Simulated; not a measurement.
# The cost of calculations on C6NS

C6NS (SMILES N#CC#CC#C[C]=S) has 8 atoms, and is taken here as neutral and with spin multiplicity 2. A geometry optimisation at the B3LYP-D4/def2-TZVPP level (259 basis functions) needed 2.1 min, on 4 threads of an Arm Neoverse N1. Every run below took under five minutes.

Neighbour distances at the start: C–S 1.57 Å, C–N 1.19 Å, C–C 1.26 to 1.35 Å. Geometry optimisations, run with an electronic-structure code. Settings: unrestricted.
- LDA (def2-SVP, 116 functions): 6.6 s on 4 threads of an Intel Xeon Platinum 8259CL (Cascade Lake); energy −677.18376 hartree, dipole 4.29 D
- r²SCAN-D4 (def2-TZVPP, 259 functions): 2.6 min on 4 threads of an Arm Neoverse N1; energy −681.33497 hartree, dipole 3.94 D
- HF (6-31G*, 124 functions): 30 s on 4 threads of an Intel Xeon Platinum 8259CL (Cascade Lake); energy −679.01991 hartree, dipole 2.81 D
- B3LYP-D4 (def2-TZVPP, 259 functions): 2.1 min on 4 threads of an Arm Neoverse N1; energy −681.54567 hartree, dipole 4.13 D
- PBE0-D4 (def2-TZVPP, 259 functions): 41 s on 4 threads of an AMD EPYC 9R45 (Zen 5); energy −681.03064 hartree, dipole 4.09 D

No ratio to LDA/def2-SVP is drawn for r²SCAN-D4/def2-TZVPP, B3LYP-D4/def2-TZVPP or PBE0-D4/def2-TZVPP, since the runs differ in hardware and settings. ⟨S²⟩ of the unrestricted determinant reaches 2.72, against 0.75 for a pure spin state.

The B3LYP-D4/def2-TZVPP run was launched with `dft run input.yaml --threads 4 --pin off --max-ram 10240MiB --backend cpu --events-out ev --progress --plain --runs-dir out`.

Each time is the wall time of a single run on a host shared with other jobs, which makes it rough. The times of the program are those of a development build of December 2026. Unless noted, its times include a search for a lower state from other starts. The results hold for the settings shown, and need not be converged.
